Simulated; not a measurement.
# CH4Al2Si at 6 levels of theory: results, times and hardware

CH4Al2Si has 8 atoms, and is taken here as neutral and with spin multiplicity 1. A run at the CCSD(T)/def2-TZVPP level (213 basis functions) took 40 s, on 2 threads of an AMD EPYC 7R13 (Zen 3).

Neighbour distances include: Al–Si 2.54 Å, Al–Al 2.56 Å, Si–C 1.77 Å, Al–C 1.84 Å. Single points, computed with an electronic-structure code. Settings: def2-TZVPP (213 functions). Each run used 2 threads of an AMD EPYC 7R13 (Zen 3).
- PBE-D4: 2.2 s; energy −814.35150 hartree
- r²SCAN-D4: 3.7 s; energy −814.71375 hartree
- B3LYP-D4: 3.0 s; energy −814.89991 hartree
- PBE0-D4: 3.1 s; energy −814.42452 hartree, HOMO–LUMO gap 3.63 eV
- ωB97M-V: 9.5 s; energy −814.74138 hartree
- CCSD(T) (16 frozen orbitals): 40 s; energy −813.40809 hartree, correlation energy −0.49070 hartree

At the same numerical settings on the same kind of machine, r²SCAN-D4 took about 1.7 times as long as PBE-D4, ωB97M-V about 4.3 times and CCSD(T) about 18 times.

The CCSD(T) run was launched with `dft run in.yaml --threads 2 --pin off --events-out ev --progress --plain --max-ram 4352MiB`.

Each time is the wall time of a single run on a host shared with other jobs, which makes it rough. The program was a development build of December 2026, and later builds may differ in speed. Unless noted, its times include a search for a lower state from other starts. Results belong to these settings; their convergence is not shown here.
